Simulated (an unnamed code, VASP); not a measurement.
Timings for Ga16P15: PBE and more

The system is a supercell of composition Ga16P15 with a charge of +3 per cell.

Cell: 31 atoms, edges of 9.442 Å, angles of 109.5°, 20.91 Å³ per atom. Single points with forces, run with the unnamed code. Settings: no spin polarisation. Hardware for each run: one NVIDIA H100 GPU and 2 threads of an AMD EPYC 7R13 (Zen 3).

Method  Basis                         k mesh         Gap (eV)  Largest force (eV/Å)  Wall time
LDA     PAW (an earlier set), 420 eV  1×1×1 shifted  1.23      0.168                 6.3 s
PBE     PAW (an earlier set), 420 eV  2×2×2 shifted  1.41      0.065                 7.0 s
r²SCAN  PAW (an earlier set), 500 eV  1×1×1 shifted  1.55      0.087                 4.1 s

No ratio to PBE is drawn for r²SCAN, since the runs differ in settings.

Cell: 31 atoms, edges of 9.442 Å, angles of 109.5°, 20.91 Å³ per atom. Its atoms' positions may differ from those above. Single point with forces and stress, run with VASP 6.6.1. Settings: plane waves to 440 eV with PAW (Ga_d, P); a 1×1×1 k mesh; no spin polarisation; r²SCANh (PRECFOCK = Fast). Result: largest force 0.247 eV/Å.

Each step of the r²SCANh run was launched with:
    mpirun -np 1 vasp_gam > vasp.out

Times are wall-clock times, each measured once on a shared host, where other jobs can slow it. Other jobs may have used the GPU too. The unnamed code was a development build of December 2026, and later builds may differ in speed. Gaps lie between the cell's highest filled and lowest empty level on the k mesh. The 1×1×1 mesh is coarse, and a denser one would cost more. Results belong to these settings; their convergence is not shown here.
